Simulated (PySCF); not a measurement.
# What B3LYP and PBE0 cost for C2S

C2S (SMILES [C+]=C=S) has 3 atoms, and is taken here with a charge of +1 and with spin multiplicity 2. A run at the PBE0-D3(BJ)/def2-TZVPP level (104 basis functions) needed 3.9 s in PySCF, on 1 thread of an Arm Neoverse N1. Every run below took under ten seconds.

Neighbour distances: C–S 1.58 Å, C–C 1.26 Å. Single point, run with PySCF 2.14.0 (with in-house routines). Settings: def2-TZVP (99 functions); unrestricted; density fitting. B3LYP-D3(BJ) took 6.8 s on 1 thread of an Intel Xeon at 2.5 GHz. Result: energy −473.89517 hartree.

Another geometry was used too. Neighbour distances: C–S 1.52 Å, C–C 1.39 Å. Single point, run with PySCF 2.14.0 (with in-house routines). Settings: def2-TZVPP (104 functions); unrestricted; density fitting. PBE0-D3(BJ) took 3.9 s on 1 thread of an Arm Neoverse N1. Result: energy −473.65056 hartree.

Times are wall-clock times, each measured once on a host shared with other jobs, which makes it rough. Results belong to these settings; their convergence is not shown here.
